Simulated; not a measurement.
# Timings for BH3OI: PBE, CCSD(T) and more

BH3OI has 6 atoms, and is taken here with a charge of +1 and with spin multiplicity 1. A run at the CCSD(T)/def2-TZVPP level (154 basis functions) needed 43 s, on 2 threads of an Arm Neoverse V1.

Neighbour distances include: B–I 2.27 Å, B–O 1.30 Å, I–H 1.62 Å, O–H 0.97 Å. Single points, run with an electronic-structure code. Settings: def2-TZVPP (154 functions); core potential. Hardware for each run: 2 threads of an Arm Neoverse V1.
- PBE-D4: 1.5 s; energy −399.24119 hartree
- r²SCAN-D4: 3.3 s; energy −399.43475 hartree
- B3LYP-D4: 2.2 s; energy −399.48105 hartree
- PBE0-D4: 2.2 s; energy −399.27095 hartree, HOMO–LUMO gap 7.54 eV
- ωB97M-V: 7.5 s; energy −399.31378 hartree
- CCSD(T) (6 frozen orbitals): 43 s; energy −398.60807 hartree, correlation energy −0.84513 hartree

At the same numerical settings on the same kind of machine, r²SCAN-D4 took about 2.2 times as long as PBE-D4, ωB97M-V about 5.0 times and CCSD(T) about 29 times.

The CCSD(T) run was launched with `dft run in.yaml --threads 2 --pin off --events-out ev --progress --plain --max-ram 4352MiB`.

Times are wall-clock times, each measured once on a host shared with other jobs, which makes it rough. The times of the program are those of a development build of December 2026. Unless noted, its times include a search for a lower state from other starts. Results belong to these settings; their convergence is not shown here.
